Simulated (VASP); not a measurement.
# What PBE0 and HSE06 cost for LiSbO2

The system is a crystal of composition LiSbO2. A run at the HSE06 level (8 atoms, 4×4×2 k mesh) needed 13 min in VASP, with 4 MPI ranks on an Intel Xeon Platinum 8488C (Sapphire Rapids).

Cell: 8 atoms, space group P4/nmm, edges of 3.284, 3.284 and 9.898 Å, angles of 90°, 13.34 Å³ per atom. Single points with forces and stress, run with VASP 6.6.1. Settings: plane waves to 650 eV with PAW (Li_sv, O, Sb); a 4×4×2 k mesh; no spin polarisation.
- HSE06: 13 min with 4 MPI ranks on an Intel Xeon Platinum 8488C (Sapphire Rapids); gap 2.32 eV, pressure −1.9 GPa, largest force 0.322 eV/Å
- PBE0: 20 min with 4 MPI ranks on an AMD EPYC 9R14 (Zen 4); gap 3.05 eV, pressure −2.1 GPa, largest force 0.339 eV/Å

No cost ratio is given, since the runs differ in hardware. The times of HSE06 and PBE0 include a first step with PBE, which took 13 s and 12 s.

Each step of the HSE06 run was launched with `mpirun -np 4 vasp_std > vasp.out`.

Times are wall-clock times, each measured once on a shared host, where other jobs can slow it. Gaps are read on the k mesh, which can miss the band edges. The results hold for the settings shown, and need not be converged.
